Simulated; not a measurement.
The cost of calculations on CH7ClFNSi2

CH7ClFNSi2 (SMILES CN([SiH2]F)[SiH2]Cl) has 13 atoms, and is taken here as neutral and with spin multiplicity 1. A run at the CCSD(T)/def2-TZVPP level (317 basis functions) took 14 s, on one NVIDIA H100 GPU and 2 threads of an AMD EPYC 7R13 (Zen 3). Every run below took under a minute.

Neighbour distances include: Si–Cl 2.06 Å, Si–F 1.60 Å, Si–N 1.71 to 1.72 Å, C–N 1.47 Å. Single points, run with an electronic-structure code. Hardware for each run: one NVIDIA H100 GPU and 2 threads of an AMD EPYC 7R13 (Zen 3).

Method     Basis                       Energy (hartree)  Correlation energy (hartree)  HOMO–LUMO gap (eV)  Dipole (D)  Wall time  Notes
PBE-D4     def2-TZVPP (317 functions)  −1235.67392       –                             6.08                0.97        6.0 s      also forces
r²SCAN-D4  def2-TZVPP (317 functions)  −1236.20421       –                             6.73                0.98        7.0 s      also forces
B3LYP-D4   def2-TZVPP (317 functions)  −1236.46285       –                             7.85                0.93        8.0 s      also forces
PBE0-D4    def2-TZVPP (317 functions)  −1235.78328       –                             8.28                –           7.0 s
ωB97X-V    def2-TZVPP (317 functions)  −1236.16243       –                             12.70               –           10 s
B2PLYP     def2-TZVPP (317 functions)  −1235.87792       –                             –                   –           9.0 s      18 frozen orbitals
MP2        def2-QZVPP (591 functions)  −1234.69009       −1.15568                      –                   –           8.0 s      18 frozen orbitals
CCSD(T)    def2-TZVPP (317 functions)  −1234.66029       −1.16711                      –                   –           14 s       18 frozen orbitals

No ratio to PBE-D4/def2-TZVPP is drawn for the higher levels, because of different settings or a GPU on a shared host. A busy host probably lengthened the runs of PBE0-D4/def2-TZVPP and B2PLYP/def2-TZVPP.

The CCSD(T)/def2-TZVPP run was launched with:
    dft run in.yaml --threads 2 --pin off --events-out ev --progress --plain --max-ram 32768MiB --backend cuda --devices 0, --max-vram 18GiB

Each time is the wall time of a single run on a shared host, where other jobs can slow it. Other jobs may have used the GPU too. The program was a development build of December 2026, and later builds may differ in speed. Unless noted, its times include a search for a lower state from other starts. The results hold for the settings shown, and need not be converged.
